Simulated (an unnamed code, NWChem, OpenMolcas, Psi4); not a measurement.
# The cost of calculations on BH2F

BH2F (SMILES BF) has 4 atoms, and is taken here as neutral and with spin multiplicity 1. A run at the CCSD(T)/cc-pVTZ level (88 basis functions) needed 7.2 s in the unnamed code, on 1 thread of an Arm Neoverse V1.

Neighbour distances: B–F 1.32 Å, B–H 1.20 Å. Single points, run with the unnamed code. Each one ran with 1 thread of an Arm Neoverse V1.

| Method | Basis | Energy (hartree) | Correlation energy (hartree) | HOMO–LUMO gap (eV) | Wall time | Notes |
| --- | --- | --- | --- | --- | --- | --- |
| PBE | cc-pVTZ (88 functions) | −125.82547 | – | 5.54 | 2.3 s |  |
| SVWN5 | cc-pVTZ (88 functions) | −125.02877 | – | 5.28 | 1.8 s |  |
| r²SCAN | cc-pVTZ (88 functions) | −125.90927 | – | 6.36 | 4.2 s |  |
| HF | cc-pVTZ (88 functions) | −125.37343 | – | 15.63 | 1.2 s |  |
| B3LYP | cc-pVTZ (88 functions) | −125.98247 | – | 7.73 | 2.5 s |  |
| PBE0 | cc-pVTZ (88 functions) | −125.83464 | – | 8.20 | 2.5 s |  |
| ωB97M-V | cc-pVTZ (88 functions) | −125.92746 | – | 12.59 | 15 s |  |
| PBE-QIDH | cc-pVTZ (88 functions) | −125.82229 | – | – | 3.6 s | 2 frozen orbitals |
| MP2 | cc-pVTZ (88 functions) | −125.73108 | −0.35766 | – | 1.4 s | 2 frozen orbitals |
| RPA@PBE | cc-pVTZ (88 functions) | −125.93296 | −0.58163 | – | 4.2 s | 2 frozen orbitals |
| CCSD(T) | cc-pVTZ (88 functions) | −125.75531 | −0.38188 | – | 7.2 s | 2 frozen orbitals |
| CCSDT | STO-3G (12 functions) | −123.68579 | −0.08428 | – | 0.14 s | 2 frozen orbitals |
| CCSDT(Q) | STO-3G (12 functions) | −123.68574 | −0.08423 | – | 0.14 s | 2 frozen orbitals |
| CCSDTQ | STO-3G (12 functions) | −123.68563 | −0.08412 | – | 1.5 s | 2 frozen orbitals |
| full CI | STO-3G (12 functions) | −123.68558 | – | – | 0.30 s | 2 frozen orbitals |

With matching settings and hardware, PBE-QIDH/cc-pVTZ took about 1.6 times as long as PBE/cc-pVTZ, MP2/cc-pVTZ about 0.58 times and RPA@PBE/cc-pVTZ about 1.8 times. A ratio under one can come from fewer iterations or a quieter host. No ratio to PBE/cc-pVTZ is drawn for some of the others, since the runs differ in settings. MP2/cc-pVTZ gives 94 % of the correlation energy of CCSD(T)/cc-pVTZ.

The geometry is the same as above. Single points, computed with OpenMolcas 26.06.

| Method | Basis | Energy (hartree) | Correlation energy (hartree) | HOMO–LUMO gap (eV) | Dipole (D) | Hardware | Notes |
| --- | --- | --- | --- | --- | --- | --- | --- |
| PBE | cc-pVTZ (88 functions) | −125.82547 | – | 5.54 | 0.53 | 1 thread, AMD EPYC 9R45 (Zen 5) | also forces |
| r²SCAN | cc-pVTZ (88 functions) | −125.90927 | – | 6.36 | 0.62 | 1 thread, AMD EPYC 9R45 (Zen 5) | also forces |
| HF | cc-pVTZ (88 functions) | −125.37343 | – | 15.63 | 0.99 | 1 thread, AMD EPYC 9R45 (Zen 5) | also forces |
| PBE0 | cc-pVTZ (88 functions) | −125.83464 | – | 8.20 | 0.69 | 1 thread, AMD EPYC 9R45 (Zen 5) | also forces |
| B2PLYP | cc-pVTZ (88 functions) | −125.89405 | – | – | – | 1 thread, AMD EPYC 9R45 (Zen 5) | 2 frozen orbitals |
| MP2 | cc-pVTZ (88 functions) | −125.73108 | −0.35766 | – | – | 1 thread, AMD EPYC 9R45 (Zen 5) | 2 frozen orbitals |
| CISD | STO-3G (12 functions) | −123.67964 | −0.07813 | – | – | 1 thread, Arm Neoverse V2 | 2 frozen orbitals |
| CCSD(T) | cc-pVTZ (88 functions) | −125.75531 | −0.38188 | – | – | 1 thread, AMD EPYC 9R45 (Zen 5) | 2 frozen orbitals |

MP2/cc-pVTZ gives 94 % of the correlation energy of CCSD(T)/cc-pVTZ.

The geometry is the same as above. Single points, run with Psi4 1.11.

| Method | Basis | Energy (hartree) | Correlation energy (hartree) | HOMO–LUMO gap (eV) | Dipole (D) | Hardware | Notes |
| --- | --- | --- | --- | --- | --- | --- | --- |
| PBE | def2-TZVP (74 functions) | −125.83138 | – | 5.52 | 0.59 | 1 thread, Intel Xeon Platinum 8259CL (Cascade Lake) | also forces |
| HF | cc-pVTZ (88 functions) | −125.37343 | – | 15.63 | 0.99 | 1 thread, Intel Xeon Platinum 8275CL (Skylake/Cascade Lake) |  |
| PBE0-D4 | def2-TZVP (74 functions) | −125.84128 | – | 8.17 | 0.73 | 1 thread, AMD EPYC 7R43 (Zen 3) | density fitting |
| MP2 | cc-pVTZ (88 functions) | −125.73108 | −0.35766 | – | – | 1 thread, Intel Xeon Platinum 8275CL (Skylake/Cascade Lake) | 2 frozen orbitals |
| CCSD(T) | cc-pVTZ (88 functions) | −125.75531 | −0.38188 | – | – | 1 thread, Intel Xeon Platinum 8275CL (Skylake/Cascade Lake) | 2 frozen orbitals |

MP2/cc-pVTZ gives 94 % of the correlation energy of CCSD(T)/cc-pVTZ.

The geometry is the same as above. Single points, computed with NWChem 7.3.0.

| Method | Basis | Energy (hartree) | Correlation energy (hartree) | HOMO–LUMO gap (eV) | Dipole (D) | Hardware | Notes |
| --- | --- | --- | --- | --- | --- | --- | --- |
| PBE | cc-pVTZ (88 functions) | −125.82547 | – | 5.54 | 0.53 | 1 thread, Intel Xeon Platinum 8488C (Sapphire Rapids) | also forces |
| TPSS | cc-pVDZ (38 functions) | −125.94257 | – | 6.04 | 0.47 | 1 thread, Intel Xeon 6975P-C (Granite Rapids) | also forces |
| HF | cc-pVTZ (88 functions) | −125.37343 | – | 15.63 | 0.99 | 1 thread, Intel Xeon Platinum 8488C (Sapphire Rapids) | also forces |
| B3LYP | cc-pVTZ (88 functions) | −125.98247 | – | – | – | 1 thread, Intel Xeon Platinum 8488C (Sapphire Rapids) | also forces |
| MP2 | cc-pVTZ (88 functions) | −125.73108 | −0.35766 | – | – | 1 thread, Intel Xeon Platinum 8488C (Sapphire Rapids) | 2 frozen orbitals; also forces |
| CCSD(T) | cc-pVTZ (88 functions) | −125.75531 | −0.38188 | – | – | 1 thread, Intel Xeon Platinum 8488C (Sapphire Rapids) | 2 frozen orbitals |

On like hardware and at like settings, B3LYP/cc-pVTZ took about as long as PBE/cc-pVTZ. No ratio to PBE/cc-pVTZ is drawn for TPSS/cc-pVDZ, MP2/cc-pVTZ or CCSD(T)/cc-pVTZ, since the runs differ in hardware or settings. MP2/cc-pVTZ gives 94 % of the correlation energy of CCSD(T)/cc-pVTZ.

The CCSD(T)/cc-pVTZ (unnamed code) run was launched with `dft run input.yaml --threads 1 --pin off --max-ram 3480MiB --events-out events.jsonl --progress --plain --runs-dir runs`.

Each time is the wall time of a single run on a shared host, where other jobs can slow it. The times of the unnamed code are those of a development build of December 2026. Unless noted, its times include a search for a lower state from other starts. The results hold for the settings shown, and need not be converged.
